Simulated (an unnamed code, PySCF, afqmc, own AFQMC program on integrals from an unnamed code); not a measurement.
# Timings for H2O: PBE, CCSDT(Q) and more

H2O has 3 atoms, and is taken here as neutral and with spin multiplicity 1. A run at the CCSDT(Q)/cc-pVTZ level (58 basis functions) finished in 12 s in the unnamed code, on 1 thread of an Arm Neoverse V2.

Neighbour distances: O–H 0.96 Å. The geometry need not be a minimum. Single points, run with the unnamed code.

| Method | Basis | Energy (hartree) | Correlation energy (hartree) | HOMO–LUMO gap (eV) | Wall time | Hardware | Notes |
| --- | --- | --- | --- | --- | --- | --- | --- |
| PBE | cc-pVTZ (58 functions) | −76.37289 | – | 7.00 | 0.33 s | 1 thread, Arm Neoverse V2 |  |
| r²SCAN | cc-pVTZ (58 functions) | −76.41737 | – | – | 0.81 s | 1 thread, Arm Neoverse V1 |  |
| HF | cc-pVTZ (58 functions) | −76.05702 | – | 17.58 | 0.09 s | 1 thread, Arm Neoverse V2 |  |
| B3LYP | cc-pVTZ (58 functions) | −76.45983 | – | – | 0.36 s | 1 thread, Arm Neoverse V2 |  |
| CAM-B3LYP | cc-pVTZ (58 functions) | −76.43161 | – | – | 0.39 s | 1 thread, Arm Neoverse V2 |  |
| ωB97X-V | cc-pVTZ (58 functions) | −76.42762 | – | – | 0.96 s | 1 thread, Arm Neoverse V2 |  |
| B2PLYP | cc-pVTZ (58 functions) | −76.40693 | – | – | 0.54 s | 1 thread, Arm Neoverse V2 | 1 frozen orbital |
| MP2 | aug-cc-pVDZ (41 functions) | −76.26081 | −0.21951 | – | 0.54 s | 1 thread, Arm Neoverse V2 | 1 frozen orbital; unrestricted; also forces |
| RPA@PBE | cc-pVTZ (58 functions) | −76.45228 | −0.40327 | – | 0.51 s | 1 thread, Arm Neoverse V2 | 1 frozen orbital |
| SC-NEVPT2(2,2) | cc-pVTZ (58 functions) | −76.31736 | – | – | 0.96 s | 1 thread, Arm Neoverse V2 | frozen core |
| CCSD(T) | cc-pVTZ (58 functions) | −76.33216 | −0.27514 | – | 0.42 s | 1 thread, Arm Neoverse V1 | 1 frozen orbital |
| CCSD(T) | def2-TZVPP (59 functions) | −76.33701 | −0.27464 | – | 2.3 s | 1 × NVIDIA H100 + 1 thread, AMD EPYC 7R13 (Zen 3) | 1 frozen orbital |
| CCSD(T) | def2-QZVPP (117 functions) | −76.36137 | −0.29474 | – | 3.0 s | 1 thread, Arm Neoverse V1 | 1 frozen orbital |
| BCCD(T) | cc-pVTZ (58 functions) | −76.33218 | −0.27516 | – | 0.51 s | 1 thread, Arm Neoverse V2 | 1 frozen orbital |
| CCSDT | 6-31G (13 functions) | −76.12074 | −0.13659 | – | 0.24 s | 1 thread, Intel Xeon Platinum 8488C (Sapphire Rapids) | no frozen orbitals |
| CCSDT(Q) | cc-pVTZ (58 functions) | −76.33259 | −0.27558 | – | 12 s | 1 thread, Arm Neoverse V2 | 1 frozen orbital |
| CCSDTQ | 6-31G (13 functions) | −76.12025 | −0.13610 | – | 0.93 s | 1 thread, Arm Neoverse V2 | 1 frozen orbital |
| full CI | 6-31G (13 functions) | −76.12026 | – | – | 0.78 s | 1 thread, Arm Neoverse V2 | 1 frozen orbital; also forces |

No ratio to PBE/cc-pVTZ is drawn for the higher levels, because of different hardware or settings or a very short run. CCSDT(Q)/cc-pVTZ lies 0.43 millihartree below CCSD(T)/cc-pVTZ.

Neighbour distances: O–H 0.96 Å. Single points, computed with PySCF 2.14.0.

| Method | Basis | Energy (hartree) | Correlation energy (hartree) | HOMO–LUMO gap (eV) | Dipole (D) | Hardware | Notes |
| --- | --- | --- | --- | --- | --- | --- | --- |
| PBE | 6-31G (13 functions) | −76.29840 | – | 7.16 | 2.42 | 1 thread, Intel Xeon Platinum 8375C (Ice Lake) |  |
| r²SCAN | 6-31G (13 functions) | −76.34300 | – | 8.62 | 2.50 | 1 thread, Intel Xeon Platinum 8375C (Ice Lake) |  |
| B3LYP | 6-31G (13 functions) | −76.38521 | – | 9.50 | 2.45 | 1 thread, Intel Xeon Platinum 8375C (Ice Lake) |  |
| B2PLYP | 6-31G (13 functions) | −76.29262 | – | – | – | 1 thread, Intel Xeon Platinum 8375C (Ice Lake) | 1 frozen orbital |
| MP2 | 6-31G (13 functions) | −76.11209 | −0.12794 | – | – | 1 thread, Intel Xeon Platinum 8375C (Ice Lake) | 1 frozen orbital |
| CISD | 6-31G (13 functions) | −76.11349 | −0.12934 | – | – | 1 thread, Intel Xeon Platinum 8375C (Ice Lake) | 1 frozen orbital |
| G₀W₀@HCTH147 | 6-31G* (19 functions) | – | – | 16.48 | – | 1 thread, Intel Xeon Platinum 8259CL (Cascade Lake) | density fitting with cc-pvqz-jkfit; Cartesian functions |
| CCSD(T) | 6-31G (13 functions) | −76.11974 | −0.13559 | – | – | 1 thread, Intel Xeon Platinum 8375C (Ice Lake) | 1 frozen orbital |
| CCSDTQ | 6-31G (13 functions) | −76.12025 | −0.13610 | – | – | 1 thread, Intel Xeon Platinum 8375C (Ice Lake) | 1 frozen orbital |

No ratio to PBE/6-31G is drawn for the higher levels, because of different hardware or settings or a very short run. The GW gap is that between quasiparticle levels. CCSDTQ/6-31G lies 0.51 millihartree below CCSD(T)/6-31G.

Neighbour distances at the start: O–H 0.96 Å. Geometry optimisations, run with the unnamed code.

| Method | Basis | Energy (hartree) | Correlation energy (hartree) | Dipole (D) | Wall time | Hardware | Notes |
| --- | --- | --- | --- | --- | --- | --- | --- |
| PBE-D4 | def2-TZVPP (59 functions) | −76.38044 | – | 1.91 | 1.9 s | 1 thread, Arm Neoverse V2 |  |
| r²SCAN-D4 | def2-TZVPP (59 functions) | −76.42326 | – | 1.94 | 3.1 s | 1 thread, Arm Neoverse V2 |  |
| B3LYP-D4 | def2-TZVPP (59 functions) | −76.46698 | – | 1.94 | 1.6 s | 1 thread, Arm Neoverse V2 |  |
| B2PLYP | def2-TZVPP (59 functions) | −76.41329 | – | – | 4.7 s | 1 thread, Arm Neoverse V2 | 1 frozen orbital |
| MP2 | def2-TZVPP (59 functions) | −76.32353 | −0.26117 | – | 11 s | 1 thread, Intel Xeon at 2.5 GHz (Skylake/Cascade Lake) | 1 frozen orbital |
| CCSD(T) | cc-pV(T+d)Z | −76.33222 | −0.27527 | – | 3.5 s | 2 threads, Intel Xeon 6975P-C (Granite Rapids) | 1 frozen orbital |

No ratio to PBE-D4/def2-TZVPP is drawn for the higher levels, because of different hardware or settings or possibly different numbers of steps. A busy host probably lengthened the run of MP2/def2-TZVPP.

Neighbour distances: O–H 0.96 Å. The geometry need not be a minimum. Single points, run with afqmc (an in-house AFQMC program). Settings: 8 correlated electrons; integrals made beforehand.

| Method | Basis | Energy (hartree) | Hardware | Notes |
| --- | --- | --- | --- | --- |
| AFQMC/HF | 6-31G (13 functions) | −76.12172 | 1 × NVIDIA H100 + 2 threads, AMD EPYC 7R13 (Zen 3) | phaseless, with the HF trial state; statistical error 0.85 millihartree |
| AFQMC/HF | cc-pVTZ (58 functions) | −76.33335 | 1 thread, Arm Neoverse V1 | phaseless, with the HF trial state; statistical error 2.00 millihartree |

The CCSDT(Q)/cc-pVTZ run was launched with `dft run in.yaml --threads 1 --pin off --events-out ev --progress --plain --max-ram 2393MiB`.

Each time is the wall time of a single run on a shared host, where other jobs can slow it. Other jobs may have used the GPU too. The times of the unnamed code are those of a development build of December 2026. Unless noted, its times include a search for a lower state from other starts. Results belong to these settings; their convergence is not shown here.
